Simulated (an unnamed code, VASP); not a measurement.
# How long does r²SCAN take for ZnCAs2?

The system is a crystal of composition ZnCAs2. A relaxation of cell and atoms at the r²SCAN+rVV10 level (8 atoms, 6×6×6 k mesh) needed 42 min in VASP, with 1 MPI rank on an Intel Xeon.

Starting cell: 8 atoms, space group I-42d, edges of 6.028 Å, angles of 128.4°, 128.4° and 76°, 16.35 Å³ per atom. Relaxation of cell and atoms, computed with VASP 6.6.1. Settings: plane waves to 600 eV with PAW (As, C, Zn); a 6×6×6 k mesh; no spin polarisation. r²SCAN+rVV10 took 42 min with 1 MPI rank on an Intel Xeon. Result: relaxed volume 16.46 Å³/atom, gap 0.95 eV.

The time of r²SCAN+rVV10 includes a first step with PBE, which took 3.0 min.

Starting cell: 8 atoms, space group I-42d, edges of 6.051 Å, angles of 131.8°, 131.8° and 70.5°, 15.08 Å³ per atom. Relaxation of cell and atoms, run with the unnamed code. Settings: plane waves to 420 eV with PAW; a 6×6×6 k mesh; no spin polarisation; PBEsol. Result: relaxed volume 16.35 Å³/atom, gap 0.69 eV.

Each step of the r²SCAN+rVV10 run was launched with `mpirun -np 1 vasp_std > vasp.out`.

Times are wall-clock times, each measured once on a shared host, where other jobs can slow it. Gaps are read on the k mesh, which can miss the band edges. Results belong to these settings; their convergence is not shown here.
